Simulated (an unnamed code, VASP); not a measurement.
# MoSe at 5 levels of theory: results, times and hardware

The system is a crystal of composition MoSe. A run at the HSE06 level (2 atoms, 6×6×6 k mesh) needed 60 s in the unnamed code, on 1 thread of an Intel Xeon 6975P-C (Granite Rapids).

Cell: 2 atoms, space group F-43m, edges of 3.944 Å, angles of 60°, 21.69 Å³ per atom. Single points with forces and stress, run with the unnamed code. Each one ran with 1 thread of an Intel Xeon 6975P-C (Granite Rapids).

| Method | Basis | k mesh | Gap (eV) | Pressure (GPa) | Net moment (μB) | Wall time | Notes |
| --- | --- | --- | --- | --- | --- | --- | --- |
| PBEsol+U | PAW, 420 eV | 14×14×14 | 0.05 | 5.9 | – | 6.1 s | U = 4 eV on Mo; no spin polarisation |
| r²SCAN | PAW, 500 eV | 14×14×14 | none | 2.7 | – | 7.4 s | no spin polarisation |
| HSE06 | PAW, 420 eV | 6×6×6 | none | 4.4 | 1.40 | 60 s | spin-polarised; also populations |

No ratio to PBEsol+U is drawn for r²SCAN or HSE06, since the runs differ in settings.

Starting cell: 2 atoms, space group F-43m, edges of 3.831 Å, angles of 60°, 19.88 Å³ per atom. Relaxations of cell and atoms, computed with VASP 6.6.1. Further output: populations. Settings: a 6×6×6 k mesh; spin-polarised.

| Method | Basis | Relaxed volume (Å³/atom) | Gap (eV) | Net moment (μB) | Notes |
| --- | --- | --- | --- | --- | --- |
| PBE | PAW (Mo_sv, Se), 600 eV | 22.98 | none | 1.23 |  |
| r²SCAN+U | PAW (Mo_sv, Se), 550 eV | 25.35 | none | 0.69 | U = 4.38 eV on Mo |

The HSE06 run was launched with `dft run input.yaml --threads 1 --pin off --max-ram 2560MiB --backend cpu --events-out ev --progress --plain --runs-dir out`.

Each time is the wall time of a single run on a shared host, where other jobs can slow it. The unnamed code was a development build of December 2026, and later builds may differ in speed. Gaps are read on the k mesh, which can miss the band edges. Some runs may not have reached the lowest state. The results hold for the settings shown, and need not be converged.
